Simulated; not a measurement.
# Timings for SiH2SF4: PBE, CCSD(T) and more

SiH2SF4 has 8 atoms, and is taken here as neutral and with spin multiplicity 1. A run at the CCSD(T)/def2-TZVPP level (236 basis functions) needed 2.3 min, on 8 threads of an Arm Neoverse V1. Every run below took under five minutes.

Neighbour distances: Si–S 2.11 Å, Si–F 1.57 Å, S–H 1.35 Å, F–H 0.93 Å. No bond of normal length joins SiHSF3 and HF, which come within 2.29 Å. The geometry need not be a minimum. Single points, computed with an electronic-structure code. Hardware for each run: 8 threads of an Arm Neoverse V1.

| Method | Basis | Energy (hartree) | Correlation energy (hartree) | HOMO–LUMO gap (eV) | Wall time | Notes |
| --- | --- | --- | --- | --- | --- | --- |
| BLYP-D4 | def2-TZVPP (236 functions) | −1088.69315 | – | – | 1.7 s |  |
| PBE-D4 | def2-TZVPP (236 functions) | −1088.01919 | – | – | 1.5 s |  |
| B97M-V | def2-TZVPP (236 functions) | −1088.39412 | – | – | 5.5 s |  |
| r²SCAN-D4 | def2-TZVPP (236 functions) | −1088.50394 | – | – | 3.5 s |  |
| HF | STO-3G (40 functions) | −1072.13471 | – | – | 0.10 s |  |
| B3LYP-D4 | def2-TZVPP (236 functions) | −1088.76212 | – | – | 1.9 s |  |
| PBE0-D4 | def2-TZVPP (236 functions) | −1088.07821 | – | 8.66 | 2.3 s |  |
| ωB97M-V | def2-TZVPP (236 functions) | −1088.58216 | – | – | 5.5 s |  |
| B2PLYP | def2-TZVPP (236 functions) | −1088.26647 | – | – | 3.4 s | 14 frozen orbitals |
| MP2 | def2-QZVPP (428 functions) | −1087.31679 | −1.43222 | – | 15 s | 14 frozen orbitals |
| RPA@PBE | def2-TZVPP (236 functions) | −1087.75013 | −1.98399 | – | 3.5 s | 14 frozen orbitals |
| CCSD(T) | def2-TZVPP (236 functions) | −1087.21240 | −1.36826 | – | 2.3 min | 14 frozen orbitals |

With matching settings and hardware, B2PLYP/def2-TZVPP took about 2.3 times as long as PBE-D4/def2-TZVPP, RPA@PBE/def2-TZVPP about 2.4 times and CCSD(T)/def2-TZVPP about 94 times. No ratio to PBE-D4/def2-TZVPP is drawn for MP2/def2-QZVPP, since the runs differ in settings.

The CCSD(T)/def2-TZVPP run was launched with `dft run in.yaml --threads 8 --pin off --events-out ev --progress --plain --max-ram 19148MiB`.

Times are wall-clock times, each measured once on a shared host, where other jobs can slow it. The times of the program are those of a development build of December 2026. Unless noted, its times include a search for a lower state from other starts. The results hold for the settings shown, and need not be converged.
